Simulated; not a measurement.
# MgHO: results and run times by method

MgHO has 3 atoms, and is taken here as neutral and with spin multiplicity 4, which need not be its ground state. A run at the CCSD(T)/def2-QZVPP level (150 basis functions) needed 60 s, on 4 threads of an Arm Neoverse V1. Every run below took under five minutes.

Neighbour distances: Mg–O 1.77 Å, O–H 0.95 Å. Single points, run with an electronic-structure code. Settings: def2-QZVPP (150 functions); unrestricted.

| Method | Energy (hartree) | Correlation energy (hartree) | Wall time | Hardware | Notes |
| --- | --- | --- | --- | --- | --- |
| BLYP | −275.72643 | – | 29 s | 1 thread, Arm Neoverse V1 |  |
| PBE | −275.52816 | – | 29 s | 1 thread, Arm Neoverse V1 |  |
| B97M-V | −275.66343 | – | 88 s | 1 thread, Arm Neoverse V1 |  |
| r²SCAN | −275.67722 | – | 25 s | 1 thread, Arm Neoverse V1 |  |
| HF | −274.95793 | – | 9.5 s | 1 thread, Arm Neoverse V1 |  |
| B3LYP | −275.75594 | – | 25 s | 1 thread, Arm Neoverse V1 |  |
| PBE0 | −275.55344 | – | 20 s | 1 thread, Arm Neoverse V1 |  |
| ωB97M-V | −275.68444 | – | 51 s | 1 thread, Arm Neoverse V1 |  |
| B2PLYP | −275.57578 | – | 26 s | 1 thread, Arm Neoverse V1 | 6 frozen orbitals |
| CCSD(T) | −275.19865 | −0.24071 | 60 s | 4 threads, Arm Neoverse V1 | 6 frozen orbitals |

No ratio to PBE is drawn for the higher levels, because of different hardware or searches for a lower state.

The CCSD(T) run was launched with `dft run in.yaml --threads 4 --pin off --events-out ev --progress --plain --max-ram 9574MiB`.

Times are wall-clock times, each measured once on a host shared with other jobs, which makes it rough. The times of the program are those of a development build of December 2026. Unless noted, its times include a search for a lower state from other starts. The results hold for the settings shown, and need not be converged.
